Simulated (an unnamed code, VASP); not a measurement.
# Tl3AsS3: results and run times by method

The system is a crystal of composition Tl3AsS3. A run at the HSE06 level (7 atoms, 2×2×2 k mesh) finished in 12 min in VASP, with 1 MPI rank on an Intel Xeon Platinum 8375C (Ice Lake).

Starting cell: 7 atoms, space group R3m, edges of 6.091 Å, angles of 105.9°, 27.66 Å³ per atom. Relaxation of cell and atoms, computed with the unnamed code. Settings: plane waves to 420 eV with PAW; a 6×6×6 k mesh; no spin polarisation; PBE. Result: relaxed volume 29.17 Å³/atom, gap 1.23 eV.

Another cell: 7 atoms, space group R3m, edges of 5.983 Å, angles of 105.9°, 26.22 Å³ per atom. Single point with forces and stress, run with VASP 6.6.1. Settings: plane waves to 400 eV with PAW (As, S, Tl_d); a 2×2×2 k mesh; no spin polarisation. HSE06 took 12 min with 1 MPI rank on an Intel Xeon Platinum 8375C (Ice Lake). Result: gap 1.42 eV, pressure 1.8 GPa, largest force 0.439 eV/Å.

The time of HSE06 includes a first step with PBE, which took 18 s.

Each step of the HSE06 run was launched with `mpirun -np 1 vasp_std > vasp.out`.

Times are wall-clock times, each measured once on a host shared with other jobs, which makes it rough. Gaps are read on the k mesh, which can miss the band edges. The results hold for the settings shown, and need not be converged.
